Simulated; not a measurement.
# The cost of calculations on C10H14Ru

C10H14Ru has 25 atoms, and is taken here as neutral and with spin multiplicity 1. A run at the MP2/def2-SVP level (241 basis functions) took 7.0 s, on 4 threads of an Arm Neoverse V2, building on an earlier run. Every run below took under a minute.

Neighbour distances: Ru–C 2.16 to 2.21 Å, C–C 1.43 to 1.44 Å, C–H 1.10 to 1.11 Å. Single points, run with an electronic-structure code. Settings: no search from other starts; core potential; started from an earlier run. Each run used 4 threads of an Arm Neoverse V2.

| Method | Basis | Energy (hartree) | Correlation energy (hartree) | HOMO–LUMO gap (eV) | Dipole (D) | Wall time | Notes |
| --- | --- | --- | --- | --- | --- | --- | --- |
| PBE-D4 | def2-TZVP (434 functions) | −484.07873 | – | 3.60 | 0.73 | 11 s | also forces |
| revPBE-D4 | def2-TZVP (434 functions) | −484.57556 | – | 3.62 | – | 9.5 s |  |
| r²SCAN-D4 | def2-TZVP (434 functions) | −484.35857 | – | 3.91 | – | 17 s |  |
| PBE0-D4 | def2-TZVP (434 functions) | −484.06567 | – | 5.49 | – | 17 s |  |
| B2PLYP | def2-TZVP (434 functions) | −484.04031 | – | – | – | 33 s | 10 frozen orbitals |
| MP2 | def2-SVP (241 functions) | −482.45265 | −1.93985 | – | – | 7.0 s | 10 frozen orbitals |

No ratio to PBE-D4/def2-TZVP is drawn for the higher levels, since the runs differ in settings.

The MP2/def2-SVP run was launched with `dft run in.yaml --threads 4 --pin off --events-out ev --progress --plain --max-ram 6963MiB`.

Each time is the wall time of a single run on a shared host, where other jobs can slow it. The times of the program are those of a development build of December 2026. The results hold for the settings shown, and need not be converged.
